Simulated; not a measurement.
C2H4BFO: results and run times by method

C2H4BFO (SMILES OC1CB1F) has 9 atoms, and is taken here as neutral and with spin multiplicity 1. A run at the CCSD(T)/def2-TZVPP level (211 basis functions) needed 2.4 min, on 2 threads of an Arm Neoverse V1. Every run below took under five minutes.

Neighbour distances include: C–O 1.40 Å, B–F 1.31 Å, C–C 1.57 Å, B–C 1.51 to 1.52 Å. Single points, run with an electronic-structure code. Hardware for each run: 2 threads of an Arm Neoverse V1.

Method     Basis                       Energy (hartree)  Correlation energy (hartree)  HOMO–LUMO gap (eV)  Dipole (D)  Wall time  Notes
BLYP-D4    def2-TZVPP (211 functions)  −278.58210        –                             3.76                –           2.6 s
revPBE-D4  def2-TZVPP (211 functions)  −278.56899        –                             3.76                –           2.6 s
B97M-V     def2-TZVPP (211 functions)  −278.59542        –                             4.43                –           12 s
r²SCAN-D4  def2-TZVPP (211 functions)  −278.49760        –                             4.33                0.79        6.5 s      also forces
HSE06-D4   def2-TZVPP (211 functions)  −278.32520        –                             5.38                –           3.7 s
PBE0-D4    def2-TZVPP (211 functions)  −278.33922        –                             6.18                –           3.4 s
ωB97X-V    def2-TZVPP (211 functions)  −278.55220        –                             10.91               –           9.0 s
B2PLYP     def2-TZVPP (211 functions)  −278.44028        –                             –                   –           7.0 s      5 frozen orbitals
MP2        def2-QZVPP (405 functions)  −278.14349        −0.97993                      –                   –           27 s       5 frozen orbitals
RPA@PBE    def2-TZVPP (211 functions)  −278.52489        −1.42604                      –                   –           8.0 s      5 frozen orbitals
CCSD(T)    def2-TZVPP (211 functions)  −278.11802        −0.96702                      –                   –           2.4 min    5 frozen orbitals

On like hardware and at like settings, B2PLYP/def2-TZVPP took about 2.7 times as long as BLYP-D4/def2-TZVPP, RPA@PBE/def2-TZVPP about 3.1 times and CCSD(T)/def2-TZVPP about 55 times. No ratio to BLYP-D4/def2-TZVPP is drawn for r²SCAN-D4/def2-TZVPP or MP2/def2-QZVPP, since the runs differ in settings.

The CCSD(T)/def2-TZVPP run was launched with:
    dft run in.yaml --threads 2 --pin off --events-out ev --progress --plain --max-ram 4352MiB

Each time is the wall time of a single run on a shared host, where other jobs can slow it. The times of the program are those of a development build of December 2026. Unless noted, its times include a search for a lower state from other starts. Results belong to these settings; their convergence is not shown here.
